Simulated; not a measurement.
# The cost of calculations on C2H5ClZn

C2H5ClZn has 9 atoms, and is taken here with a charge of −1 and with spin multiplicity 2. A run at the PBE0/def2-TZVPD level (216 basis functions) needed 15 s, on 2 threads of an Intel Xeon at 2.7 GHz. Every run below took under a minute.

Neighbour distances: Zn–Cl 2.13 Å, Zn–C 1.95 Å, C–C 1.53 Å, C–H 1.10 Å. Single point, computed with an electronic-structure code. Settings: def2-TZVPD (216 functions); unrestricted; no search from other starts. PBE0 took 15 s on 2 threads of an Intel Xeon at 2.7 GHz. Result: energy −2318.39641 hartree.

Another geometry was used too. Neighbour distances: Zn–Cl 2.03 Å, Zn–C 1.86 Å, C–C 1.47 Å, C–H 1.05 Å. The geometry need not be a minimum. Single point with forces, computed with an electronic-structure code. Settings: 6-31G (68 functions); restricted open-shell. HSE06-D3(BJ)-ATM took 38 s on 4 threads of an Arm Neoverse V2. Result: energy −2317.91849 hartree.

The PBE0/def2-TZVPD run was launched with `dft run input.yaml --threads 2 --pin off --max-ram 4350MiB --events-out events.jsonl --progress --plain --runs-dir runs`.

Each time is the wall time of a single run on a shared host, where other jobs can slow it. The times of the program are those of a development build of December 2026. Unless noted, its times include a search for a lower state from other starts. The results hold for the settings shown, and need not be converged.
